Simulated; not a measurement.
# AlN2H7 at 11 levels of theory: results, times and hardware

AlN2H7 has 10 atoms, and is taken here as neutral and with spin multiplicity 1. A run at the CCSD(T)/def2-TZVPP level (202 basis functions) finished in 13 s, on 8 threads of an Arm Neoverse V2. Every run below took under a minute.

Neighbour distances: Al–N 1.81 to 2.06 Å, Al–H 1.60 Å, N–H 1.01 Å. The geometry need not be a minimum. Single points, run with an electronic-structure code. Each run used 8 threads of an Arm Neoverse V2.

| Method | Basis | Energy (hartree) | Correlation energy (hartree) | HOMO–LUMO gap (eV) | Wall time | Notes |
| --- | --- | --- | --- | --- | --- | --- |
| BLYP-D4 | def2-TZVPP (202 functions) | −356.22391 | – | – | 0.60 s |  |
| PBE-D4 | def2-TZVPP (202 functions) | −355.97673 | – | – | 0.60 s |  |
| B97M-V | def2-TZVPP (202 functions) | −356.18845 | – | – | 2.4 s |  |
| r²SCAN-D4 | def2-TZVPP (202 functions) | −356.16766 | – | – | 1.3 s |  |
| B3LYP-D4 | def2-TZVPP (202 functions) | −356.30142 | – | – | 0.90 s |  |
| PBE0-D4 | def2-TZVPP (202 functions) | −356.01298 | – | 6.44 | 0.90 s |  |
| ωB97M-V | def2-TZVPP (202 functions) | −356.18164 | – | – | 2.5 s |  |
| B2PLYP | def2-TZVPP (202 functions) | −356.05014 | – | – | 1.4 s | 7 frozen orbitals |
| MP2 | def2-QZVPP (394 functions) | −355.60717 | −0.58482 | – | 4.8 s | 7 frozen orbitals |
| RPA@PBE | def2-TZVPP (202 functions) | −355.90207 | −0.92749 | – | 1.9 s | 7 frozen orbitals |
| CCSD(T) | def2-TZVPP (202 functions) | −355.60934 | −0.60063 | – | 13 s | 7 frozen orbitals |

With matching settings and hardware, B2PLYP/def2-TZVPP took about 0.59 times as long as B97M-V/def2-TZVPP, RPA@PBE/def2-TZVPP about 0.78 times and CCSD(T)/def2-TZVPP about 5.5 times. A ratio under one can come from fewer iterations or a quieter host. No ratio to B97M-V/def2-TZVPP is drawn for B3LYP-D4/def2-TZVPP, PBE0-D4/def2-TZVPP or MP2/def2-QZVPP, because of different settings or a very short run.

The CCSD(T)/def2-TZVPP run was launched with `dft run in.yaml --threads 8 --pin off --events-out ev --progress --plain --max-ram 19148MiB`.

Times are wall-clock times, each measured once on a shared host, where other jobs can slow it. The program was a development build of December 2026, and later builds may differ in speed. Unless noted, its times include a search for a lower state from other starts. The results hold for the settings shown, and need not be converged.
